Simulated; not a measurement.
# CH3SSe: results and run times by method

CH3SSe has 6 atoms, and is taken here with a charge of −1 and with spin multiplicity 1. A run at the CCSD(T)/def2-TZVPPD level (196 basis functions) took 1.9 min, on 2 threads of an Arm Neoverse V1. Every run below took under five minutes.

Neighbour distances: Se–S 2.71 Å, C–S 1.63 Å, Se–H 1.47 Å, C–H 1.09 Å. Single points, computed with an electronic-structure code. Settings: def2-TZVPPD (196 functions). Hardware for each run: 2 threads of an Arm Neoverse V1.
- PBE-D4: 2.9 s; energy −2839.13199 hartree
- r²SCAN-D4: 6.5 s; energy −2839.64524 hartree
- B3LYP-D4: 4.8 s; energy −2839.77553 hartree
- PBE0-D4: 4.3 s; energy −2839.23519 hartree, HOMO–LUMO gap 3.86 eV
- ωB97M-V: 15 s; energy −2839.51761 hartree
- CCSD(T) (15 frozen orbitals): 1.9 min; energy −2837.70748 hartree, correlation energy −0.71099 hartree

On like hardware and at like settings, r²SCAN-D4 took about 2.3 times as long as PBE-D4, ωB97M-V about 5.2 times and CCSD(T) about 40 times.

The CCSD(T) run was launched with `dft run in.yaml --threads 2 --pin off --events-out ev --progress --plain --max-ram 4352MiB`.

Times are wall-clock times, each measured once on a host shared with other jobs, which makes it rough. The times of the program are those of a development build of December 2026. Unless noted, its times include a search for a lower state from other starts. The results hold for the settings shown, and need not be converged.
